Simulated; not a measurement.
# Timings for MoH3SO3F: BLYP, CCSD(T) and more

MoH3SO3F (SMILES [OH][Mo]([OH])([OH])([F])=[S]) has 9 atoms, and is taken here as neutral and with spin multiplicity 1. A run at the CCSD(T)/def2-TZVPP level (264 basis functions) finished in 11 min, on 4 threads of an Arm Neoverse V2.

Neighbour distances: Mo–S 2.09 Å, Mo–F 1.91 Å, Mo–O 1.85 to 1.88 Å, O–H 0.96 Å. Single points, computed with an electronic-structure code. Settings: core potential. Hardware for each run: 4 threads of an Arm Neoverse V2.

| Method | Basis | Energy (hartree) | Correlation energy (hartree) | HOMO–LUMO gap (eV) | Dipole (D) | Wall time | Notes |
| --- | --- | --- | --- | --- | --- | --- | --- |
| BLYP-D4 | def2-TZVPP (264 functions) | −794.06445 | – | 2.56 | – | 3.5 s |  |
| revPBE-D4 | def2-TZVPP (264 functions) | −793.99877 | – | 2.62 | – | 3.2 s |  |
| B97M-V | def2-TZVPP (264 functions) | −793.88521 | – | 2.98 | – | 14 s |  |
| r²SCAN-D4 | def2-TZVPP (264 functions) | −793.96478 | – | 2.92 | 2.45 | 8.0 s | also forces |
| HSE06-D4 | def2-TZVPP (264 functions) | −793.56738 | – | 3.87 | – | 5.0 s |  |
| PBE0-D4 | def2-TZVPP (264 functions) | −793.58897 | – | 4.65 | – | 4.8 s |  |
| r²SCAN0-D4 | def2-TZVPP (264 functions) | −793.81953 | – | 4.88 | – | 9.0 s |  |
| PBE-QIDH | def2-TZVPP (264 functions) | −793.39064 | – | – | – | 12 s | 9 frozen orbitals |
| MP2 | def2-QZVPP (469 functions) | −793.04159 | −1.92510 | – | – | 35 s | 9 frozen orbitals |
| RPA@PBE | def2-TZVPP (264 functions) | −793.54340 | −2.57345 | – | – | 11 s | 9 frozen orbitals |
| CCSD(T) | def2-TZVPP (264 functions) | −792.89379 | −1.80963 | – | – | 11 min | 9 frozen orbitals |

On like hardware and at like settings, PBE-QIDH/def2-TZVPP took about 3.3 times as long as BLYP-D4/def2-TZVPP, RPA@PBE/def2-TZVPP about 3.0 times and CCSD(T)/def2-TZVPP about 190 times. No ratio to BLYP-D4/def2-TZVPP is drawn for r²SCAN-D4/def2-TZVPP or MP2/def2-QZVPP, since the runs differ in settings.

The CCSD(T)/def2-TZVPP run was launched with `dft run in.yaml --threads 4 --pin off --events-out ev --progress --plain --max-ram 11315MiB`.

Times are wall-clock times, each measured once on a host shared with other jobs, which makes it rough. The times of the program are those of a development build of December 2026. Unless noted, its times include a search for a lower state from other starts. Results belong to these settings; their convergence is not shown here.
